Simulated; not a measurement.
# B33As31 at 2 levels of theory: results, times and hardware

The system is a supercell of composition B33As31. A run at the HSE06 level (64 atoms, 1×1×1 shifted k mesh) needed 31 s, on one NVIDIA GB200 GPU and 8 threads of an Arm Neoverse V2. Every run below took under a minute.

Cell: 64 atoms, edges of 9.536 Å, angles of 90°, 13.55 Å³ per atom. Single point with forces, populations and analysis of states, computed with an electronic-structure code. Settings: plane waves to 420 eV with PAW; a 1×1×1 shifted k mesh; spin-polarised; symmetry off. HSE06 took 31 s on one NVIDIA GB200 GPU and 8 threads of an Arm Neoverse V2. Result: largest force 0.282 eV/Å.

At one k point in this cell, the results of HSE06 may be off.

Starting cell: 64 atoms, edges of 9.536 Å, angles of 90°, 13.55 Å³ per atom. Its atoms' positions may differ from those above. Relaxation of the atoms, run with an electronic-structure code. Further output: populations. Settings: plane waves to 420 eV with PAW; a 1×1×1 shifted k mesh; no spin polarisation; symmetry off. PBEsol took 7.0 s on one NVIDIA GB300 GPU and 8 threads of an Arm Neoverse V2. Result: gap 0.31 eV.

The HSE06 run was launched with `dft run in.yaml --threads 8 --pin off --max-ram 118750MiB --runs-dir r --events-out ev --progress --plain --backend cuda --devices 0, --max-vram 170GiB`.

Each time is the wall time of a single run on a shared host, where other jobs can slow it. Other jobs may have used the GPU too. The times of the program are those of a development build of December 2026. With spin, its times can include a search for a lower state. Gaps lie between the cell's highest filled and lowest empty level on the k mesh. The results hold for the settings shown, and need not be converged.
